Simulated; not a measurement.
# Timings for AlGeH2: PBE, CCSDT(Q) and more

AlGeH2 has 4 atoms, and is taken here with a charge of +1 and with spin multiplicity 3, which need not be its ground state. A run at the CCSDT(Q)/cc-pVDZ level (55 basis functions) needed 15 s, on 1 thread of an Arm Neoverse V1. Every run below took under a minute.

Neighbour distances: Al–Ge 2.35 Å, Ge–H 1.73 Å, Al–H 1.60 Å. Single points, run with an electronic-structure code. Settings: cc-pVDZ (55 functions). Hardware for each run: 1 thread of an Arm Neoverse V1.

| Method | Energy (hartree) | Correlation energy (hartree) | Wall time | Notes |
| --- | --- | --- | --- | --- |
| LDA | −2315.99513 | – | 1.2 s | unrestricted |
| PBE | −2319.78372 | – | 2.0 s | unrestricted |
| r²SCAN | −2320.19605 | – | 6.0 s | unrestricted; also forces |
| HF | −2318.08891 | – | 2.0 s | unrestricted |
| B3LYP | −2320.30315 | – | 2.8 s | unrestricted |
| ωB97M-V | −2320.09451 | – | 16 s | unrestricted; also forces |
| ωB97X-V | −2319.98896 | – | 12 s | unrestricted |
| B2PLYP | −2319.69391 | – | 3.0 s | 19 frozen orbitals; unrestricted |
| MP2 | −2318.21599 | −0.13297 | 1.7 s | 14 frozen orbitals; restricted open-shell |
| RPA@PBE | −2318.31251 | −0.25327 | 2.5 s | 19 frozen orbitals; unrestricted |
| CCSD(T) | −2318.23449 | −0.14558 | 6.0 s | 19 frozen orbitals; unrestricted; also forces |
| CCSDT(Q) | −2318.23609 | −0.14717 | 15 s | 19 frozen orbitals; unrestricted |

No ratio to PBE is drawn for the higher levels, because of different settings or searches for a lower state. CCSDT(Q) lies 1.60 millihartree below CCSD(T).

The CCSDT(Q) run was launched with `dft run in.yaml --threads 1 --pin off --events-out ev --progress --plain --max-ram 2393MiB`.

Each time is the wall time of a single run on a host shared with other jobs, which makes it rough. The program was a development build of December 2026, and later builds may differ in speed. Unless noted, its times include a search for a lower state from other starts. The results hold for the settings shown, and need not be converged.
